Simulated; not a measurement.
# How long does PBE0 take for Al5As5?

Al5As5 has 10 atoms, and is taken here with a charge of −1 and with spin multiplicity 2. A run at the PBE0-D4/def2-SVP level (250 basis functions) needed 55 s, on 4 threads of an Arm Neoverse V1, building on an earlier run. Every run below took under a minute.

Neighbour distances: As–As 2.58 Å, Al–As 2.44 to 2.72 Å, Al–Al 2.84 to 2.86 Å. Single points, run with an electronic-structure code. Settings: def2-SVP (250 functions); unrestricted; no search from other starts; started from an earlier run. Hardware for each run: 4 threads of an Arm Neoverse V1.

| Method | Energy (hartree) | Wall time |
| --- | --- | --- |
| PBE-D4 | −12387.88450 | 22 s |
| PBE0-D4 | −12388.29463 | 55 s |

No ratio is drawn from the two times, because of a start from an earlier run.

The PBE0-D4 run was launched with `dft run in.yaml --threads 4 --pin off --events-out ev --progress --plain --max-ram 6963MiB`.

Each time is the wall time of a single run on a shared host, where other jobs can slow it. The times of the program are those of a development build of December 2026. The results hold for the settings shown, and need not be converged.
